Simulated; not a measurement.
How long does r²SCAN take for Mo5Si?

The system is a crystal of composition Mo5Si. A run at the r²SCAN level (6 atoms, 10×10×4 k mesh) took 24 s, on 1 thread of an Intel Xeon at 2.7 GHz.

Cell: 6 atoms, space group P4/mmm, edges of 3.177, 3.177 and 9.047 Å, angles of 90°, 15.22 Å³ per atom. Single points with forces and stress, computed with an electronic-structure code. Settings: a 10×10×4 k mesh; no spin polarisation. Hardware for each run: 1 thread of an Intel Xeon at 2.7 GHz.

Method  Basis        Gap (eV)  Pressure (GPa)  Largest force (eV/Å)  Wall time  Notes
PBE     PAW, 420 eV  none      0.0             0.010                 88 s       also bands on a path, DOS, Bader charges, populations and fields on a grid
r²SCAN  PAW, 500 eV  none      −2.8            0.122                 24 s

No ratio is drawn from the two times, since the runs differ in settings.

The r²SCAN run was launched with:
    dft run input.yaml --threads 1 --pin off --max-ram 2560MiB --backend cpu --events-out ev --progress --plain --runs-dir out

Each time is the wall time of a single run on a host shared with other jobs, which makes it rough. The times of the program are those of a development build of December 2026. Results belong to these settings; their convergence is not shown here.
